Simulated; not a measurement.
# C2H4OSe at 11 levels of theory: results, times and hardware

C2H4OSe (SMILES CC(=O)[SeH]) has 8 atoms, and is taken here as neutral and with spin multiplicity 1. A run at the CCSD(T)/def2-TZVPP level (197 basis functions) needed 2.1 min, on 2 threads of an Arm Neoverse V1.

Neighbour distances include: C–Se 1.95 Å, C–O 1.19 Å, C–C 1.50 Å, Se–H 1.47 Å. Single points, computed with an electronic-structure code. Each one ran with 2 threads of an Arm Neoverse V1.

| Method | Basis | Energy (hartree) | Correlation energy (hartree) | HOMO–LUMO gap (eV) | Dipole (D) | Wall time | Notes |
| --- | --- | --- | --- | --- | --- | --- | --- |
| LDA | def2-TZVPP (197 functions) | −2550.77139 | – | 4.30 | – | 1.4 s |  |
| BLYP-D4 | def2-TZVPP (197 functions) | −2555.46574 | – | 4.34 | – | 2.5 s |  |
| B97M-V | def2-TZVPP (197 functions) | −2555.00146 | – | 5.04 | – | 12 s |  |
| r²SCAN-D4 | def2-TZVPP (197 functions) | −2555.36769 | – | 4.86 | 3.10 | 6.0 s | also forces |
| HSE06-D4 | def2-TZVPP (197 functions) | −2554.99898 | – | 5.81 | – | 3.9 s |  |
| PBE0-D4 | def2-TZVPP (197 functions) | −2555.00407 | – | 6.60 | – | 3.6 s |  |
| r²SCAN0-D4 | def2-TZVPP (197 functions) | −2555.33549 | – | 6.91 | – | 6.5 s |  |
| B2PLYP | def2-TZVPP (197 functions) | −2554.96088 | – | – | – | 6.5 s | 12 frozen orbitals |
| MP2 | def2-QZVPP (380 functions) | −2554.06410 | −1.17970 | – | – | 27 s | 12 frozen orbitals |
| RPA@PBE | def2-TZVPP (197 functions) | −2554.08522 | −1.31200 | – | – | 6.5 s | 12 frozen orbitals |
| CCSD(T) | def2-TZVPP (197 functions) | −2553.72338 | −0.89347 | – | – | 2.1 min | 12 frozen orbitals |

With matching settings and hardware, B2PLYP/def2-TZVPP took about 4.5 times as long as LDA/def2-TZVPP, RPA@PBE/def2-TZVPP about 4.5 times and CCSD(T)/def2-TZVPP about 87 times. No ratio to LDA/def2-TZVPP is drawn for r²SCAN-D4/def2-TZVPP or MP2/def2-QZVPP, since the runs differ in settings.

The CCSD(T)/def2-TZVPP run was launched with `dft run in.yaml --threads 2 --pin off --events-out ev --progress --plain --max-ram 4352MiB`.

Times are wall-clock times, each measured once on a host shared with other jobs, which makes it rough. The times of the program are those of a development build of December 2026. Unless noted, its times include a search for a lower state from other starts. Results belong to these settings; their convergence is not shown here.
